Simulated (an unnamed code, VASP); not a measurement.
How long does HSE06 take for BSi16C15?

The system is a supercell of composition BSi16C15. A run at the HSE06 level (32 atoms, 1×1×1 shifted k mesh) needed 11 min in VASP, with 1 MPI rank on an AMD EPYC (Zen 5).

Cell: 32 atoms, edges of 6.188, 6.188 and 10.129 Å, angles of 90°, 90° and 120°, 10.50 Å³ per atom. Single points with forces, stress and populations, run with VASP 6.6.1. Settings: a 1×1×1 shifted k mesh; spin-polarised; symmetry off; total moment held.

Method  Basis                   Pressure (GPa)  Largest force (eV/Å)  Net moment (μB)  Wall time  Hardware                      Notes
LDA     PAW (B, C, Si), 520 eV  −5.3            0.049                 1.00             2.0 min    1 MPI rank, Intel Xeon
PBE     PAW (B, C, Si), 520 eV  1.7             0.020                 1.00             2.4 min    1 MPI rank, AMD EPYC (Zen 5)
r²SCAN  PAW (B, C, Si), 580 eV  −1.8            0.219                 1.00             7.2 min    1 MPI rank, AMD EPYC (Zen 5)
HSE06   PAW (B, C, Si), 520 eV  −3.6            0.456                 1.00             11 min     1 MPI rank, AMD EPYC (Zen 5)  PRECFOCK = Fast; also field gradients

No ratio to PBE is drawn for r²SCAN or HSE06, since the runs differ in settings. The times of r²SCAN and HSE06 include a first step with PBE, which took 2.3 min and 96 s.

The cell is the same as above. Single points with forces, computed with the unnamed code. Settings: a 1×1×1 shifted k mesh; spin-polarised; total moment held. Hardware for each run: one NVIDIA H100 GPU and 2 threads of an AMD EPYC 7R13 (Zen 3).

Method  Basis                         Gap (eV)  Largest force (eV/Å)  Net moment (μB)
LDA     PAW (an earlier set), 420 eV  0.29      0.037                 1.00
r²SCAN  PAW (an earlier set), 500 eV  0.67      0.206                 1.00

Another structure of this composition, at the start: 32 atoms, edges of 6.155, 6.155 and 10.077 Å, angles of 90°, 90° and 120°, 10.33 Å³ per atom. Relaxation of the atoms, run with the unnamed code. Further output: populations and fields on a grid. Settings: plane waves to 500 eV with PAW; a 2×2×2 k mesh; spin-polarised; r²SCAN. Result: gap 0.43 eV.

Each step of the HSE06 run was launched with:
    mpirun -np 1 vasp_std > vasp.out

Each time is the wall time of a single run on a host shared with other jobs, which makes it rough. The unnamed code was a development build of December 2026. Gaps lie between the cell's highest filled and lowest empty level on the k mesh. The 1×1×1 mesh is coarse, and a denser one would cost more. Some runs may not have reached the lowest state. The results hold for the settings shown, and need not be converged.
